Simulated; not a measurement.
# Timings for Hg3TlS2: PBE and r²SCAN

The system is a crystal of composition Hg3TlS2. A run at the r²SCAN level (6 atoms, 12×12×4 k mesh) finished in 45 s, on 1 thread of an Arm Neoverse V2.

Cell: 6 atoms, space group P-3m1, edges of 4.148, 4.148 and 10.467 Å, angles of 90°, 90° and 120°, 25.99 Å³ per atom. Single points with forces and stress, run with an electronic-structure code. Settings: a 12×12×4 k mesh; no spin polarisation. Each one ran with 1 thread of an Arm Neoverse V2.
- PBE (plane waves to 420 eV with PAW; also bands on a path, DOS, Bader charges, populations and fields on a grid): 2.0 min; no gap, pressure 0.0 GPa, largest force 0.002 eV/Å
- r²SCAN (plane waves to 500 eV with PAW): 45 s; no gap, pressure −1.6 GPa, largest force 0.083 eV/Å

No ratio is drawn from the two times, since the runs differ in settings.

The r²SCAN run was launched with `dft run input.yaml --threads 1 --pin off --max-ram 2560MiB --backend cpu --events-out ev --progress --plain --runs-dir out`.

Each time is the wall time of a single run on a host shared with other jobs, which makes it rough. The program was a development build of December 2026, and later builds may differ in speed. The results hold for the settings shown, and need not be converged.
